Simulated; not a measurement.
# How long does CCSD(T) take for C6H16Cl2N2Ti?

C6H16Cl2N2Ti has 27 atoms, and is taken here as neutral and with spin multiplicity 1. A run at the CCSD(T)/def2-TZVPP level (620 basis functions) needed 1.9 min, on one NVIDIA H100 GPU and 11 threads of an AMD EPYC 7R13 (Zen 3).

Neighbour distances include: Ti–Cl 2.23 to 2.25 Å, Ti–N 1.86 Å, Ti–C 2.70 to 2.78 Å, C–N 1.44 to 1.45 Å. Single points, run with an electronic-structure code. Each run used one NVIDIA H100 GPU and 11 threads of an AMD EPYC 7R13 (Zen 3).

| Method | Basis | Energy (hartree) | Correlation energy (hartree) | HOMO–LUMO gap (eV) | Dipole (D) | Wall time | Notes |
| --- | --- | --- | --- | --- | --- | --- | --- |
| BLYP-D4 | def2-TZVPP (620 functions) | −2117.92201 | – | 2.85 | – | 2.5 s |  |
| revPBE-D4 | def2-TZVPP (620 functions) | −2117.71938 | – | 2.88 | – | 2.5 s |  |
| B97M-V | def2-TZVPP (620 functions) | −2117.55920 | – | 3.20 | – | 3.4 s |  |
| r²SCAN-D4 | def2-TZVPP (620 functions) | −2117.73219 | – | 3.15 | 4.53 | 3.3 s | also forces |
| HSE06-D4 | def2-TZVPP (620 functions) | −2117.05725 | – | 4.26 | – | 3.0 s |  |
| PBE0-D4 | def2-TZVPP (620 functions) | −2117.10316 | – | 5.04 | – | 2.5 s |  |
| r²SCANh-D4 | def2-TZVPP (620 functions) | −2117.69643 | – | 3.98 | – | 3.3 s |  |
| PBE-QIDH | def2-TZVPP (620 functions) | −2116.75769 | – | – | – | 4.1 s | 23 frozen orbitals |
| MP2 | def2-QZVPP (1169 functions) | −2115.69947 | −2.49690 | – | – | 8.0 s | 23 frozen orbitals |
| RPA@PBE | def2-TZVPP (620 functions) | −2116.73795 | −3.76499 | – | – | 4.4 s | 23 frozen orbitals |
| CCSD(T) | def2-TZVPP (620 functions) | −2115.67531 | −2.52927 | – | – | 1.9 min | 23 frozen orbitals |

No ratio to BLYP-D4/def2-TZVPP is drawn for the higher levels, because of different settings or a GPU on a shared host.

The CCSD(T)/def2-TZVPP run was launched with `dft run in.yaml --threads 11 --pin off --events-out ev --progress --plain --max-ram 110592MiB --backend cuda --devices 0, --max-vram 75GiB`.

Each time is the wall time of a single run on a shared host, where other jobs can slow it. The program was a development build of December 2026, and later builds may differ in speed. Unless noted, its times include a search for a lower state from other starts. Results belong to these settings; their convergence is not shown here.
